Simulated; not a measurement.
# Timings for Zr2H4O4Cl4: PBE, CCSD(T) and more

Zr2H4O4Cl4 has 14 atoms, and is taken here as neutral and with spin multiplicity 1. A run at the CCSD(T)/def2-TZVPP level took 46 s, on one NVIDIA H100 GPU and 4 threads of an AMD EPYC 7R13 (Zen 3). Every run below took under a minute.

Neighbour distances include: Zr–Zr 3.71 Å, Zr–Cl 2.35 to 2.84 Å, Zr–O 1.91 to 2.03 Å, Zr–H 2.41 Å. The geometry comes from a search for a transition state. Single points, run with an electronic-structure code. Settings: def2-TZVPP; core potential. Hardware for each run: one NVIDIA H100 GPU and 4 threads of an AMD EPYC 7R13 (Zen 3).

| Method | Energy (hartree) | Dipole (D) | Wall time | Notes |
| --- | --- | --- | --- | --- |
| LDA | −2230.73033 | 5.51 | 2.2 s | also forces |
| PBE-D4 | −2238.00391 | 5.46 | 2.3 s | also forces |
| B97M-V | −2238.48019 | 5.42 | 3.6 s | also forces |
| r²SCAN-D4 | −2238.82234 | 5.52 | 2.7 s | also forces |
| B3LYP-D4 | −2239.14298 | 5.40 | 2.8 s | also forces |
| PBE0-D4 | −2238.08285 | 5.45 | 2.5 s | also forces |
| ωB97M-V | −2238.68143 | 5.42 | 3.9 s | also forces |
| B2PLYP | −2238.15137 | – | 3.0 s |  |
| MP2 | −2236.08906 | – | 2.0 s |  |
| CCSD(T) | −2236.23970 | – | 46 s |  |

No ratio to PBE-D4 is drawn for the higher levels, because of different settings or a GPU on a shared host.

Times are wall-clock times, each measured once on a shared host, where other jobs can slow it. Other jobs may have used the GPU too. The program was a development build of December 2026, and later builds may differ in speed. Unless noted, its times include a search for a lower state from other starts. The results hold for the settings shown, and need not be converged.
